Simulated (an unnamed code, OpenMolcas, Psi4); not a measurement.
# GaNH2ClF: results and run times by method

GaNH2ClF has 6 atoms, and is taken here with a charge of +1 and with spin multiplicity 2. A run at the CCSD(T)/6-31G* level (82 basis functions) took 73 s in Psi4, on 1 thread of an Intel Xeon 6975P-C (Granite Rapids).

Neighbour distances: Ga–Cl 2.12 Å, Ga–F 1.74 Å, Ga–N 1.79 Å, N–H 1.00 to 1.01 Å. Single points, computed with Psi4 1.11. Settings: 6-31G* (82 functions); unrestricted. Each run used 1 thread of an Intel Xeon 6975P-C (Granite Rapids).

| Method | Energy (hartree) | Correlation energy (hartree) | Wall time | Notes |
| --- | --- | --- | --- | --- |
| PBE | −2539.64366 | – | 21 s | also forces |
| r²SCAN | −2540.16807 | – | 33 s |  |
| HF | −2537.27770 | – | 6.3 s | also forces |
| HSE06 | −2539.74623 | – | 41 s | also forces |
| PBE0 | −2539.71650 | – | 21 s | also forces |
| ωB97M-V | −2540.10641 | – | 2.0 min |  |
| DSD-PBEP86 | −2538.86181 | – | 14 s | 16 frozen orbitals; density fitting for correlation |
| MP2 | −2537.93881 | −0.66111 | 4.8 s | 16 frozen orbitals |
| MP3 | −2537.93201 | −0.65431 | 9.3 s | 16 frozen orbitals |
| CCSD | −2537.95090 | −0.67320 | 38 s | 16 frozen orbitals |
| CCSD(T) | −2537.96553 | −0.68784 | 73 s | 16 frozen orbitals |

With matching settings and hardware, CCSD(T) took about 15 times as long as MP2. No ratio to MP2 is drawn for MP3, because of possibly different loads on the hosts. MP2 gives 96 % of the correlation energy of CCSD(T).

The geometry is the same as above. Single points, computed with OpenMolcas 26.06. Settings: 6-31G* (82 functions). Hardware for each run: 1 thread of an Intel Xeon Platinum 8259CL (Cascade Lake).

| Method | Energy (hartree) | Notes |
| --- | --- | --- |
| PBE | −2539.64366 | unrestricted |
| r²SCAN | −2540.16821 | unrestricted |
| HF | −2537.27770 | unrestricted |
| B3LYP | −2540.33817 | unrestricted |
| CCSD(T) | −2537.96549 | 16 frozen orbitals; restricted open-shell |

Another geometry was used too. Neighbour distances: Ga–Cl 2.06 Å, Ga–F 1.71 Å, Ga–N 2.01 Å, N–H 1.03 Å. Single points, computed with the unnamed code. Settings: def2-SVP (88 functions); unrestricted. Hardware for each run: 1 thread of an Arm Neoverse V2.

| Method | Energy (hartree) | Correlation energy (hartree) | Notes |
| --- | --- | --- | --- |
| PBE | −2539.45626 | – |  |
| HF | −2537.10198 | – |  |
| B3LYP | −2540.15764 | – |  |
| MP2 | −2537.75678 | −0.65480 | 16 frozen orbitals |

No ratio to PBE is drawn for B3LYP or MP2, because of searches for a lower state.

The CCSD(T)/6-31G* (Psi4) run was launched with `python clfgah2n.py`.

Times are wall-clock times, each measured once on a shared host, where other jobs can slow it. The unnamed code was a development build of December 2026. Results belong to these settings; their convergence is not shown here.
